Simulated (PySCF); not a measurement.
# C6H6N2S at 4 levels of theory: results, times and hardware

C6H6N2S (SMILES NC(=S)c1ccncc1) has 15 atoms, and is taken here as neutral and with spin multiplicity 1. An NMR calculation at the PBE0/pcSseg-2 level (415 basis functions) took 3.2 min in PySCF, on 2 threads of an Intel Xeon at 2.5 GHz.

Neighbour distances include: C–S 1.64 Å, C–N 1.33 to 1.34 Å, C–C 1.38 to 1.48 Å, N–H 1.01 Å. NMR calculations, run with PySCF 2.14.0 (with in-house routines). Settings: pcSseg-2 (415 functions); density fitting. Hardware for each run: 2 threads of an Intel Xeon at 2.5 GHz.

| Method | Mean C shielding (ppm) | Mean H shielding (ppm) | HOMO–LUMO gap (eV) | Wall time | Notes |
| --- | --- | --- | --- | --- | --- |
| KT3 | 38.2 | 23.89 | 2.44 | 3.0 min |  |
| B97-2 | 30.0 | 23.75 | 4.00 | 2.6 min |  |
| PBE0 | 27.3 | 23.58 | 4.29 | 3.2 min | also field gradients and a triplet excitation |
| ωB97X-D | 24.9 | 23.69 | 7.80 | 3.5 min |  |

With matching settings and hardware, ωB97X-D took about 1.2 times as long as KT3. No ratio to KT3 is drawn for PBE0, since the runs differ in settings.

Each time is the wall time of a single run on a shared host, where other jobs can slow it. The results hold for the settings shown, and need not be converged.
